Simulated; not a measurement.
# C3H10Si4 at 3 levels of theory: results, times and hardware

C3H10Si4 (SMILES C#CC1[SiH2][SiH2][SiH2][SiH2]1) has 17 atoms, and is taken here as neutral and with spin multiplicity 1. A run at the CCSD(T)/def2-SVP level (164 basis functions) finished in 53 s, on 2 threads of an Intel Xeon at 2.7 GHz.

Neighbour distances include: Si–Si 2.37 Å, Si–C 1.93 Å, C–C 1.23 to 1.45 Å, Si–H 1.50 to 1.51 Å. Single points, computed with an electronic-structure code. Hardware for each run: 2 threads of an Intel Xeon at 2.7 GHz.

| Method | Basis | Energy (hartree) | Correlation energy (hartree) | Wall time | Notes |
| --- | --- | --- | --- | --- | --- |
| MP2 | def2-TZVPP (401 functions) | −1276.13635 | −0.96170 | 31 s | 23 frozen orbitals |
| CCSD(T) | def2-SVP (164 functions) | −1275.54652 | −0.90675 | 53 s | 23 frozen orbitals |

No ratio is drawn from the two times, since the runs differ in settings.

Another geometry was used too. Neighbour distances include: Si–Si 2.33 to 2.34 Å, Si–C 1.93 Å, C–C 1.20 to 1.43 Å, Si–H 1.47 Å. Single point, computed with an electronic-structure code. Settings: def2-SVP (164 functions); no search from other starts. r²SCAN-D4 took 4.2 s on 2 threads of an Intel Xeon at 2.7 GHz. Result: energy −1277.61065 hartree.

The CCSD(T)/def2-SVP run was launched with `dft run input.yaml --threads 2 --pin off --max-ram 5220MiB --events-out events.jsonl --progress --plain --runs-dir runs`.

Times are wall-clock times, each measured once on a host shared with other jobs, which makes it rough. The program was a development build of December 2026, and later builds may differ in speed. Unless noted, its times include a search for a lower state from other starts. Results belong to these settings; their convergence is not shown here.
